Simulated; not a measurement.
# What r²SCAN and B3LYP cost for CH5FSi2

CH5FSi2 (SMILES F[SiH]=C[SiH3]) has 9 atoms, and is taken here as neutral and with spin multiplicity 1. A geometry optimisation at the B3LYP-D4/def2-TZVP level (166 basis functions) took 1.7 min, on 1 thread of an Arm Neoverse N1.

Neighbour distances: Si–F 1.61 Å, Si–C 1.75 to 1.88 Å, Si–H 1.45 to 1.47 Å, C–H 1.08 Å. Single points, run with an electronic-structure code. Each one ran with 1 thread of an Intel Xeon Platinum 8488C (Sapphire Rapids).

| Method | Basis | Energy (hartree) | Wall time | Notes |
| --- | --- | --- | --- | --- |
| r²SCAN-D4 | def2-SVP (89 functions) | −719.52168 | 2.6 s | no search from other starts |
| HF | STO-3G (33 functions) | −709.47251 | 0.22 s |  |

No ratio is drawn from the two times, since the runs differ in settings.

Neighbour distances at the start: Si–F 1.63 Å, Si–C 1.71 to 1.86 Å, Si–H 1.49 to 1.51 Å, C–H 1.11 Å. Geometry optimisation, run with an electronic-structure code. Settings: def2-TZVP (166 functions). B3LYP-D4 took 1.7 min on 1 thread of an Arm Neoverse N1. Result: energy −720.08806 hartree, dipole 2.11 D.

The B3LYP-D4/def2-TZVP run was launched with `dft run input.yaml --threads 1 --pin off --max-ram 2560MiB --backend cpu --events-out ev --progress --plain --runs-dir out`.

Times are wall-clock times, each measured once on a host shared with other jobs, which makes it rough. The times of the program are those of a development build of December 2026. Unless noted, its times include a search for a lower state from other starts. Results belong to these settings; their convergence is not shown here.
